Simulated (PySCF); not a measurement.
# What PBE0 and HSE06 cost for C7H7NO

C7H7NO (SMILES CC#CC#CC(=O)NC) has 16 atoms, and is taken here as neutral and with spin multiplicity 1. An NMR calculation at the HSE06/pcSseg-1 level (188 basis functions) finished in 58 s in PySCF, on 1 thread of an Intel Xeon Platinum 8488C (Sapphire Rapids). Every run below took under a minute.

Neighbour distances include: C–O 1.21 Å, C–N 1.36 to 1.44 Å, C–C 1.21 to 1.44 Å, N–H 1.01 Å. NMR calculations, computed with PySCF 2.14.0 (with in-house routines). Settings: density fitting.

| Method | Basis | Mean C shielding (ppm) | Mean H shielding (ppm) | HOMO–LUMO gap (eV) | Wall time | Hardware | Notes |
| --- | --- | --- | --- | --- | --- | --- | --- |
| BHandHLYP | 6-31G (95 functions) | 134.8 | 30.39 | 7.97 | 12 s | 1 thread, Intel Xeon Platinum 8488C (Sapphire Rapids) | also field gradients |
| HSE06 | pcSseg-1 (188 functions) | 115.3 | 28.73 | 5.02 | 58 s | 1 thread, Intel Xeon Platinum 8488C (Sapphire Rapids) | also fields on a grid |
| PBE0 | pcSseg-1 (188 functions) | 116.0 | 28.73 | 5.78 | 30 s | 1 thread, Arm Neoverse V2 | also field gradients and fields on a grid |

No ratio to BHandHLYP/6-31G is drawn for HSE06/pcSseg-1 or PBE0/pcSseg-1, since the runs differ in hardware or settings.

Times are wall-clock times, each measured once on a host shared with other jobs, which makes it rough. The results hold for the settings shown, and need not be converged.
